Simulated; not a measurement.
Timings for Mo2N2: PBE, PBE0 and more

Mo2N2 has 4 atoms, and is taken here with a charge of −1 and with spin multiplicity 2. A run at the PBE0-D4/def2-TZVPD level (154 basis functions) finished in 6.5 s, on 4 threads of an Arm Neoverse V2, building on an earlier run. Every run below took under a minute.

Neighbour distances: Mo–Mo 2.24 Å, Mo–N 1.66 to 2.76 Å. Single points, run with an electronic-structure code. Settings: def2-TZVPD (154 functions); unrestricted; no search from other starts; core potential; started from an earlier run. Each run used 4 threads of an Arm Neoverse V2.

Method     Energy (hartree)  Wall time
PBE-D4     −245.93702        2.6 s
r²SCAN-D4  −245.97406        15 s
PBE0-D4    −245.78700        6.5 s

No ratio to PBE-D4 is drawn for r²SCAN-D4 or PBE0-D4, because of a start from an earlier run. The highest filled level lies above zero in at least one run, where the extra charge is then held only by the finite basis. ⟨S²⟩ of the unrestricted determinant reaches 1.02, against 0.75 for a pure spin state.

The PBE0-D4 run was launched with:
    dft run in.yaml --threads 4 --pin off --events-out ev --progress --plain --max-ram 3916MiB

Times are wall-clock times, each measured once on a host shared with other jobs, which makes it rough. The program was a development build of December 2026, and later builds may differ in speed. Results belong to these settings; their convergence is not shown here.
